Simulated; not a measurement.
# The cost of calculations on Al2H4O2

Al2H4O2 has 8 atoms, and is taken here as neutral and with spin multiplicity 1. A run at the CCSD(T)/def2-TZVPP level (202 basis functions) needed 44 s, on 2 threads of an AMD EPYC 7R13 (Zen 3). Every run below took under a minute.

Neighbour distances: Al–O 1.69 to 2.29 Å, Al–H 1.58 to 1.59 Å, O–H 0.96 to 0.97 Å. Single points, computed with an electronic-structure code. Settings: def2-TZVPP (202 functions). Hardware for each run: 2 threads of an AMD EPYC 7R13 (Zen 3).
- PBE-D4: 1.8 s; energy −637.45480 hartree
- r²SCAN-D4: 3.7 s; energy −637.75708 hartree
- B3LYP-D4: 2.4 s; energy −637.95266 hartree
- PBE0-D4: 2.9 s; energy −637.49744 hartree, HOMO–LUMO gap 4.72 eV
- ωB97M-V: 8.0 s; energy −637.81221 hartree
- CCSD(T) (12 frozen orbitals): 44 s; energy −636.76423 hartree, correlation energy −0.69089 hartree

At the same numerical settings on the same kind of machine, r²SCAN-D4 took about 2.1 times as long as PBE-D4, ωB97M-V about 4.6 times and CCSD(T) about 25 times.

The CCSD(T) run was launched with `dft run in.yaml --threads 2 --pin off --events-out ev --progress --plain --max-ram 4352MiB`.

Times are wall-clock times, each measured once on a host shared with other jobs, which makes it rough. The times of the program are those of a development build of December 2026. Unless noted, its times include a search for a lower state from other starts. Results belong to these settings; their convergence is not shown here.
